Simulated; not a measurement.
# Cu2H2: results and run times by method

Cu2H2 has 4 atoms, and is taken here as neutral and with spin multiplicity 3, which need not be its ground state. A run at the CCSD(T)/def2-TZVPP level (156 basis functions) finished in 71 s, on 4 threads of an Arm Neoverse V1, building on an earlier run. Every run below took under five minutes.

Neighbour distances: Cu–Cu 2.40 Å, Cu–H 1.67 Å. Single points, run with an electronic-structure code. Settings: unrestricted; started from an earlier run. Each run used 4 threads of an Arm Neoverse V1.

| Method | Basis | Energy (hartree) | Correlation energy (hartree) | Wall time | Notes |
| --- | --- | --- | --- | --- | --- |
| BLYP-D4 | def2-TZVP (102 functions) | −3282.38224 | – | 1.5 s | no search from other starts |
| PBE-D4 | def2-TZVP (102 functions) | −3281.69925 | – | 1.2 s | no search from other starts |
| r²SCAN-D4 | def2-TZVP (102 functions) | −3282.15719 | – | 3.5 s | no search from other starts |
| HF | def2-TZVP (102 functions) | −3278.96102 | – | 1.4 s | no search from other starts |
| PBE0-D4 | def2-TZVP (102 functions) | −3281.67608 | – | 2.7 s |  |
| r²SCAN0-D4 | def2-TZVP (102 functions) | −3282.03346 | – | 5.5 s | no search from other starts |
| r²SCANh-D4 | def2-TZVP (102 functions) | −3282.10654 | – | 4.0 s | no search from other starts |
| PBE-QIDH | def2-TZVP (102 functions) | −3281.06579 | – | 6.0 s | 18 frozen orbitals; no search from other starts |
| MP2 | def2-TZVP (102 functions) | −3279.75120 | −0.79018 | 1.6 s | 18 frozen orbitals; no search from other starts |
| RPA@PBE | def2-TZVP (102 functions) | −3279.97070 | −1.15970 | 2.2 s | 18 frozen orbitals; no search from other starts |
| CCSD(T) | def2-TZVPP (156 functions) | −3279.89202 | −0.92494 | 71 s | 18 frozen orbitals; no search from other starts |

No ratio to PBE-D4/def2-TZVP is drawn for the higher levels, because of different settings or a start from an earlier run. The T1 diagnostic reaches 0.077, so coupled cluster is less dependable here than usual.

The CCSD(T)/def2-TZVPP run was launched with `dft run in.yaml --threads 4 --pin off --events-out ev --progress --plain --max-ram 3916MiB`.

Times are wall-clock times, each measured once on a shared host, where other jobs can slow it. The times of the program are those of a development build of December 2026. Unless noted, its times include a search for a lower state from other starts. The results hold for the settings shown, and need not be converged.
